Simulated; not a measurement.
# Timings for Ta3Cr: PBE and r²SCAN

The system is a crystal of composition Ta3Cr. A run at the r²SCAN level (4 atoms, 12×12×12 k mesh) needed 40 s, on 1 thread of an Intel Xeon at 2.5 GHz (Skylake/Cascade Lake). Every run below took under five minutes.

Cell: 4 atoms, space group Fm-3m, edges of 4.548 Å, angles of 60°, 16.63 Å³ per atom. Single points with forces and stress, computed with an electronic-structure code. Settings: a 12×12×12 k mesh. Each run used 1 thread of an Intel Xeon at 2.5 GHz (Skylake/Cascade Lake).
- PBE (plane waves to 420 eV with PAW; spin-polarised; also populations): 80 s; no gap, pressure 0.0 GPa
- r²SCAN (plane waves to 500 eV with PAW; no spin polarisation): 40 s; no gap, pressure −3.3 GPa

No ratio is drawn from the two times, since the runs differ in settings.

The r²SCAN run was launched with `dft run input.yaml --threads 1 --pin off --max-ram 2560MiB --backend cpu --events-out ev --progress --plain --runs-dir out`.

Each time is the wall time of a single run on a shared host, where other jobs can slow it. The program was a development build of December 2026, and later builds may differ in speed. Some runs may not have reached the lowest state. The results hold for the settings shown, and need not be converged.
